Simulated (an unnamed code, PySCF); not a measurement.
# Timings for C3H6OS: PBE and more

C3H6OS (SMILES COCC=S) has 11 atoms, and is taken here as neutral and with spin multiplicity 1.

Neighbour distances at the start: C–S 1.63 Å, C–O 1.41 Å, C–C 1.51 Å, C–H 1.11 to 1.12 Å. Geometry optimisations, run with the unnamed code. Settings: def2-SVP (104 functions).
- PBE-D4: 25 s on 1 thread of an Arm Neoverse V2; energy −590.62417 hartree, dipole 1.38 D
- HF: 50 s on 1 thread of an Arm Neoverse N1; energy −589.17051 hartree, dipole 1.68 D
- CAM-B3LYP-D4: 45 s on 1 thread of an Arm Neoverse V2; energy −590.94531 hartree, dipole 1.30 D

No ratio to PBE-D4 is drawn for CAM-B3LYP-D4, because of possibly different numbers of steps.

Another geometry was used too. Neighbour distances: C–S 1.61 Å, C–O 1.40 to 1.41 Å, C–C 1.50 Å, C–H 1.09 to 1.10 Å. Single point, computed with PySCF 2.14.0. Settings: ANO-RCC-VDZP (104 functions); sfX2C; MP2 (9 frozen orbitals). Result: energy −591.45238 hartree, correlation energy −0.74879 hartree.

The MP2/ANO-RCC-VDZP run was launched with `OMP_NUM_THREADS=1 python input.py`.

Times are wall-clock times, each measured once on a shared host, where other jobs can slow it. The unnamed code was a development build of December 2026, and later builds may differ in speed. Unless noted, its times include a search for a lower state from other starts. Results belong to these settings; their convergence is not shown here.
